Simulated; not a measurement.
What PBE and PBE0 cost for C10H23GaO

C10H23GaO has 35 atoms, and is taken here as neutral and with spin multiplicity 3, which need not be its ground state. A run at the PBE0-D4/def2-SVP level (301 basis functions) finished in 54 s, on 4 threads of an Arm Neoverse V1. Every run below took under a minute.

Neighbour distances include: Ga–O 2.21 Å, Ga–C 2.01 to 2.02 Å, C–O 1.44 to 1.45 Å, C–C 1.53 to 1.55 Å. Single points, run with an electronic-structure code. Settings: def2-SVP (301 functions); unrestricted; no search from other starts. Each one ran with 4 threads of an Arm Neoverse V1.

Method     Energy (hartree)  Wall time  Notes
PBE-D4     −2393.29170       24 s       started from an earlier run
r²SCAN-D4  −2393.90093       52 s       started from an earlier run
PBE0-D4    −2393.39756       54 s

No ratio to PBE-D4 is drawn for r²SCAN-D4 or PBE0-D4, because of different settings or a start from an earlier run.

The PBE0-D4 run was launched with:
    dft run in.yaml --threads 4 --pin off --events-out ev --progress --plain --max-ram 6963MiB

Times are wall-clock times, each measured once on a host shared with other jobs, which makes it rough. The program was a development build of December 2026, and later builds may differ in speed. The results hold for the settings shown, and need not be converged.
